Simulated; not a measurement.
# What HF and r²SCAN cost for BSiH4S

BSiH4S (SMILES [BH3-][Si+]=[SH+]) has 7 atoms, and is taken here with a charge of +1 and with spin multiplicity 1. A run at the r²SCAN-D4/def2-SVP level (70 basis functions) took 3.6 s, on 1 thread of an Intel Xeon at 2.5 GHz (Skylake/Cascade Lake).

Neighbour distances: Si–S 2.10 Å, B–Si 1.89 Å, S–H 1.34 Å, B–H 1.19 Å. Single points, run with an electronic-structure code. Each run used 1 thread of an Intel Xeon at 2.5 GHz (Skylake/Cascade Lake).

| Method | Basis | Energy (hartree) | HOMO–LUMO gap (eV) | Wall time | Notes |
| --- | --- | --- | --- | --- | --- |
| r²SCAN-D4 | def2-SVP (70 functions) | −714.26770 | 3.64 | 3.6 s | no search from other starts |
| HF | STO-3G (27 functions) | −705.19552 | – | 0.70 s |  |

No ratio is drawn from the two times, since the runs differ in settings.

The r²SCAN-D4/def2-SVP run was launched with `dft run input.yaml --threads 1 --pin off --max-ram 2610MiB --events-out events.jsonl --progress --plain --runs-dir runs`.

Times are wall-clock times, each measured once on a host shared with other jobs, which makes it rough. The program was a development build of December 2026, and later builds may differ in speed. Unless noted, its times include a search for a lower state from other starts. Results belong to these settings; their convergence is not shown here.
